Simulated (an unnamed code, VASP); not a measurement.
# Cs2MoS4: results and run times by method

The system is a crystal of composition Cs2MoS4. A relaxation of cell and atoms at the r²SCAN+rVV10 level (7 atoms, 4×4×4 k mesh) needed 68 s in the unnamed code, on 4 threads of an Intel Xeon 6975P-C (Granite Rapids).

Starting cell: 7 atoms, space group P-42m, edges of 7.767, 7.767 and 5.916 Å, angles of 90°, 50.98 Å³ per atom. Relaxation of cell and atoms, computed with the unnamed code. Settings: plane waves to 500 eV with PAW; a 4×4×4 k mesh; no spin polarisation. r²SCAN+rVV10 took 68 s on 4 threads of an Intel Xeon 6975P-C (Granite Rapids). Result: relaxed volume 52.01 Å³/atom, gap 2.12 eV.

The cell is the same as at the start above. Single point with forces and stress, computed with VASP 6.6.1. Settings: plane waves to 500 eV with PAW (Cs_sv, Mo_sv, S); a 4×4×4 k mesh; no spin polarisation; PBEsol. Result: gap 1.91 eV, pressure 0.0 GPa, largest force 0.010 eV/Å.

The r²SCAN+rVV10 run was launched with `dft run input.yaml --threads 4 --pin off --max-ram 4608MiB --backend cpu --events-out ev --progress --plain --runs-dir out`.

Times are wall-clock times, each measured once on a host shared with other jobs, which makes it rough. The times of the unnamed code are those of a development build of December 2026. Gaps are read on the k mesh, which can miss the band edges. Results belong to these settings; their convergence is not shown here.
